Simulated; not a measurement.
# C2Ti2: results and run times by method

C2Ti2 has 4 atoms, and is taken here as neutral and with spin multiplicity 5, which need not be its ground state. A run at the RPA@PBE/def2-TZVP level (152 basis functions) took 7.0 s, on 4 threads of an Intel Xeon Platinum 8488C (Sapphire Rapids), building on an earlier run. Every run below took under a minute.

Neighbour distances: Ti–Ti 2.64 Å, Ti–C 1.99 to 2.17 Å, C–C 1.28 Å. Single points, run with an electronic-structure code. Settings: unrestricted; no search from other starts.

| Method | Basis | Energy (hartree) | Correlation energy (hartree) | Wall time | Hardware | Notes |
| --- | --- | --- | --- | --- | --- | --- |
| PBE-D4 | def2-TZVP (152 functions) | −1774.44258 | – | 19 s | 2 threads, Arm Neoverse V1 | started from an earlier run |
| revPBE-D4 | def2-TZVP (152 functions) | −1774.77560 | – | 4.6 s | 4 threads, Intel Xeon Platinum 8488C (Sapphire Rapids) | started from an earlier run |
| B97M-V | def2-TZVP (152 functions) | −1774.53985 | – | 43 s | 4 threads, Intel Xeon Platinum 8488C (Sapphire Rapids) | started from an earlier run |
| r²SCAN-D4 | def2-TZVP (152 functions) | −1774.85726 | – | 48 s | 2 threads, Arm Neoverse V1 | started from an earlier run |
| HF | 6-31G (72 functions) | −1772.26217 | – | 2.6 s | 4 threads, Intel Xeon Platinum 8488C (Sapphire Rapids) |  |
| B3LYP-D4 | def2-TZVP (152 functions) | −1774.99123 | – | 8.5 s | 4 threads, Intel Xeon Platinum 8488C (Sapphire Rapids) | started from an earlier run |
| HSE06-D4 | def2-TZVP (152 functions) | −1774.43580 | – | 9.5 s | 4 threads, Intel Xeon Platinum 8488C (Sapphire Rapids) | started from an earlier run |
| r²SCAN0-D4 | def2-TZVP (152 functions) | −1774.78275 | – | 18 s | 4 threads, Intel Xeon Platinum 8488C (Sapphire Rapids) | started from an earlier run |
| RPA@PBE | def2-TZVP (152 functions) | −1773.78821 | −1.58169 | 7.0 s | 4 threads, Intel Xeon Platinum 8488C (Sapphire Rapids) | 12 frozen orbitals; started from an earlier run |

No ratio to PBE-D4/def2-TZVP is drawn for the higher levels, because of different hardware or a start from an earlier run. ⟨S²⟩ of the unrestricted determinant reaches 6.59, against 6.00 for a pure spin state.

The RPA@PBE/def2-TZVP run was launched with `dft run in.yaml --threads 4 --pin off --events-out ev --progress --plain --max-ram 3916MiB`.

Each time is the wall time of a single run on a host shared with other jobs, which makes it rough. The times of the program are those of a development build of December 2026. Results belong to these settings; their convergence is not shown here.
